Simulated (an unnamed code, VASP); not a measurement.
# Sn: results and run times by method

The system is a crystal of composition Sn. A run at the r²SCAN level (1 atom, 6×6×6 k mesh) finished in 2.1 s in the unnamed code, on 1 thread of an Arm Neoverse V1.

Cell: 1 atom, space group Pm-3m, edges of 3.088 Å, angles of 90°, 29.43 Å³ per atom. Single points with forces and stress, computed with the unnamed code. Settings: no spin polarisation. Each run used 1 thread of an Arm Neoverse V1.
- PBE (plane waves to 240 eV with PAW with unfrozen cores; 14×14×14 mesh; also bands on a path and field gradients): 7.8 s; no gap, pressure 0.0 GPa
- r²SCAN (plane waves to 500 eV with PAW; 6×6×6 mesh): 2.1 s; no gap, pressure −1.7 GPa

No cost ratio is given, since the runs differ in settings.

The starting cell is the same as above. Relaxation of cell and atoms, run with VASP 6.6.1. Settings: plane waves to 550 eV with PAW (Sn_d); a 14×14×14 k mesh; no spin polarisation; r²SCAN. Result: relaxed volume 28.50 Å³/atom, no gap.

r²SCAN includes a first relaxation with PBE.

The r²SCAN (unnamed code) run was launched with `dft run input.yaml --threads 1 --pin off --max-ram 2560MiB --backend cpu --events-out ev --progress --plain --runs-dir out`.

Each time is the wall time of a single run on a shared host, where other jobs can slow it. The times of the unnamed code are those of a development build of December 2026. Results belong to these settings; their convergence is not shown here.
